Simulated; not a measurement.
# What PBE and CCSDT(Q) cost for CHGeP

CHGeP has 4 atoms, and is taken here as neutral and with spin multiplicity 1. A run at the CCSDT(Q)/cc-pVTZ level (121 basis functions) needed 20 s, on one NVIDIA H100 GPU and 2 threads of an AMD EPYC 7R13 (Zen 3). Every run below took under five minutes.

Neighbour distances: Ge–P 2.25 Å, C–P 1.55 Å, C–H 1.07 Å. Single points, run with an electronic-structure code.

| Method | Basis | Energy (hartree) | Correlation energy (hartree) | Dipole (D) | Wall time | Hardware | Notes |
| --- | --- | --- | --- | --- | --- | --- | --- |
| PBE | cc-pVTZ (121 functions) | −2456.48310 | – | – | 20 s | 1 thread, AMD EPYC 7R13 (Zen 3) | unrestricted |
| B97M-V | cc-pVTZ (121 functions) | −2456.51779 | – | – | 60 s | 1 thread, AMD EPYC 7R13 (Zen 3) | unrestricted |
| r²SCAN | cc-pVTZ (121 functions) | −2456.94384 | – | 0.16 | 39 s | 1 thread, AMD EPYC 7R13 (Zen 3) | unrestricted; also forces |
| HF | cc-pVTZ (121 functions) | −2454.49362 | – | – | 17 s | 1 thread, AMD EPYC 7R13 (Zen 3) | unrestricted |
| B3LYP | cc-pVTZ (121 functions) | −2457.06404 | – | – | 18 s | 1 thread, AMD EPYC 7R13 (Zen 3) | unrestricted |
| PBE0 | cc-pVTZ (121 functions) | −2456.55573 | – | 0.06 | 20 s | 1 thread, AMD EPYC 7R13 (Zen 3) | unrestricted; also forces |
| ωB97M-V | cc-pVTZ (121 functions) | −2456.84169 | – | 0.20 | 43 s | 1 thread, AMD EPYC 7R13 (Zen 3) | unrestricted; also forces |
| B2PLYP | cc-pVTZ (121 functions) | −2456.42934 | – | – | 22 s | 1 thread, AMD EPYC 7R13 (Zen 3) | 20 frozen orbitals; unrestricted |
| MP2 | STO-3G (33 functions) | −2426.54036 | −0.17532 | – | 1.1 s | 1 thread, Arm Neoverse V2 | 20 frozen orbitals |
| RPA@PBE | cc-pVTZ (121 functions) | −2455.09447 | −0.65165 | – | 24 s | 1 thread, AMD EPYC 7R13 (Zen 3) | 20 frozen orbitals; unrestricted |
| CCSD(T) | cc-pVTZ (121 functions) | −2454.89938 | −0.44316 | – | 33 s | 1 thread, AMD EPYC 7R13 (Zen 3) | 20 frozen orbitals; also forces |
| CCSDT(Q) | cc-pVTZ (121 functions) | −2454.90712 | −0.45090 | – | 20 s | 1 × NVIDIA H100 + 2 threads, AMD EPYC 7R13 (Zen 3) | 20 frozen orbitals |

No ratio to PBE/cc-pVTZ is drawn for the higher levels, because of different hardware or settings or searches for a lower state. ⟨S²⟩ of the unrestricted determinant reaches 1.23, against 0.00 for a pure spin state. CCSDT(Q)/cc-pVTZ lies 7.74 millihartree below CCSD(T)/cc-pVTZ.

The CCSDT(Q)/cc-pVTZ run was launched with `dft run in.yaml --threads 2 --pin off --events-out ev --progress --plain --max-ram 24576MiB --backend cuda --devices 0, --max-vram 18GiB`.

Each time is the wall time of a single run on a shared host, where other jobs can slow it. Other jobs may have used the GPU too. The program was a development build of December 2026, and later builds may differ in speed. Unless noted, its times include a search for a lower state from other starts. The results hold for the settings shown, and need not be converged.
